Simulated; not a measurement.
# How long does r²SCAN take for BSiOClF?

BSiOClF (SMILES [O-][Si](Cl)=BF) has 5 atoms, and is taken here with a charge of −1 and with spin multiplicity 1. A run at the r²SCAN-D4/def2-SVPD level (117 basis functions) took 1.0 s, on 2 threads of an Intel Xeon 6975P-C (Granite Rapids).

Neighbour distances: Si–Cl 2.29 Å, Si–O 1.53 Å, B–Si 1.87 Å, B–F 1.37 Å. Single points, computed with an electronic-structure code. Each one ran with 2 threads of an Intel Xeon 6975P-C (Granite Rapids).
- r²SCAN-D4 (def2-SVPD, 117 functions; no search from other starts): 1.0 s; energy −949.18601 hartree, HOMO–LUMO gap 1.47 eV
- HF (STO-3G, 33 functions): 0.12 s; energy −936.25509 hartree

No cost ratio is given, since the runs differ in settings.

The r²SCAN-D4/def2-SVPD run was launched with `dft run input.yaml --threads 2 --pin off --max-ram 4350MiB --events-out events.jsonl --progress --plain --runs-dir runs`.

Each time is the wall time of a single run on a host shared with other jobs, which makes it rough. The times of the program are those of a development build of December 2026. Unless noted, its times include a search for a lower state from other starts. The results hold for the settings shown, and need not be converged.
